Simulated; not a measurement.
# Ag2Al: results and run times by method

The system is a crystal of composition Ag2Al. A run at the r²SCAN level (6 atoms, 8×8×8 k mesh) took 99 s, on 2 threads of an Intel Xeon at 2.5 GHz (Skylake/Cascade Lake). Every run below took under five minutes.

Cell: 6 atoms, space group Cmcm, edges of 4.585, 4.940 and 5.007 Å, angles of 119.6°, 90° and 90°, 16.44 Å³ per atom. Single points with forces, stress, Bader charges and fields on a grid, computed with an electronic-structure code. Settings: plane waves to 500 eV with PAW; an 8×8×8 k mesh; no spin polarisation. Each one ran with 2 threads of an Intel Xeon at 2.5 GHz (Skylake/Cascade Lake).

| Method | Gap (eV) | Pressure (GPa) | Largest force (eV/Å) | Wall time |
| --- | --- | --- | --- | --- |
| PBE | none | 3.1 | 0.052 | 71 s |
| r²SCAN | none | 0.0 | 0.045 | 99 s |

No ratio is drawn from the two times, since the runs differ in settings.

The r²SCAN run was launched with `dft run input.yaml --threads 2 --pin off --max-ram 4096MiB --backend cpu --events-out ev --progress --plain --runs-dir out`.

Times are wall-clock times, each measured once on a host shared with other jobs, which makes it rough. The program was a development build of December 2026, and later builds may differ in speed. Results belong to these settings; their convergence is not shown here.
